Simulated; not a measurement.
# Ge48H17Cl at 4 levels of theory: results, times and hardware

The system is a slab of composition Ge48H17Cl. A run at the HSE06-D3(BJ) level (66 atoms, 1×1×1 k mesh) finished in 3.1 min, on 8 threads of an Intel Xeon Platinum 8488C (Sapphire Rapids). Every run below took under five minutes.

Cell: 66 atoms, edges of 11.316, 11.316 and 23.742 Å, angles of 90°. Single points, computed with an electronic-structure code. Settings: a 1×1×1 k mesh; no spin polarisation.

| Method | Basis | Gap (eV) | Largest force (eV/Å) | Wall time | Hardware | Notes |
| --- | --- | --- | --- | --- | --- | --- |
| PBE | PAW, 420 eV | 0.54 | 0.259 | 9.6 s | 8 threads, Intel Xeon Platinum 8488C (Sapphire Rapids) | also forces |
| revPBE-D3(BJ) | PAW, 420 eV | 0.57 | 0.221 | 10 s | 8 threads, Intel Xeon Platinum 8488C (Sapphire Rapids) | also forces |
| r²SCAN | PAW, 500 eV | 0.70 | 0.351 | 45 s | 8 threads, Intel Xeon Platinum 8488C (Sapphire Rapids) | also forces |
| HSE06-D3(BJ) | PAW, 420 eV | 1.05 | – | 3.1 min | 8 threads, Intel Xeon Platinum 8488C (Sapphire Rapids) |  |
| HSE06-D3(BJ) | PAW, 420 eV | 1.05 | – | 12 s | 1 × NVIDIA H100 + 4 threads, AMD EPYC 7R13 (Zen 3) |  |

No ratio to PBE is drawn for r²SCAN, HSE06-D3(BJ) (CPU) or HSE06-D3(BJ) (GPU), since the runs differ in hardware or settings. From PBE to HSE06-D3(BJ) (CPU) the gap goes from 0.54 to 1.05 eV.

The HSE06-D3(BJ) (CPU) run was launched with `dft run input.yaml --threads 8 --pin off --max-ram 20480MiB --backend cpu --events-out ev --progress --plain --runs-dir out`.

Each time is the wall time of a single run on a shared host, where other jobs can slow it. Other jobs may have used the GPU too. The program was a development build of December 2026, and later builds may differ in speed. Gaps lie between the cell's highest filled and lowest empty level on the k mesh. The results hold for the settings shown, and need not be converged.
